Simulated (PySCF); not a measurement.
Timings for C5H9NO2: PBE and PBE0

C5H9NO2 (SMILES O=CN1CCOCC1) has 17 atoms, and is taken here as neutral and with spin multiplicity 1. An NMR calculation at the PBE0/pcSseg-1 level (181 basis functions) needed 23 s in PySCF, on 1 thread of an Arm Neoverse V1.

Neighbour distances: C–O 1.21 to 1.41 Å, C–N 1.36 to 1.45 Å, C–C 1.52 Å, C–H 1.10 to 1.12 Å. NMR calculations, computed with PySCF 2.14.0 (with in-house routines). Settings: pcSseg-1 (181 functions); density fitting. Each one ran with 1 thread of an Arm Neoverse V1.

Method  Mean C shielding (ppm)  Mean H shielding (ppm)  HOMO–LUMO gap (eV)  Wall time  Notes
PBE     102.7                   27.31                   5.16                36 s
PBE0    107.1                   27.30                   7.43                23 s       continuum solvent, dimethylsulfoxide

No cost ratio is given, since the runs differ in settings.

Times are wall-clock times, each measured once on a host shared with other jobs, which makes it rough. The results hold for the settings shown, and need not be converged.
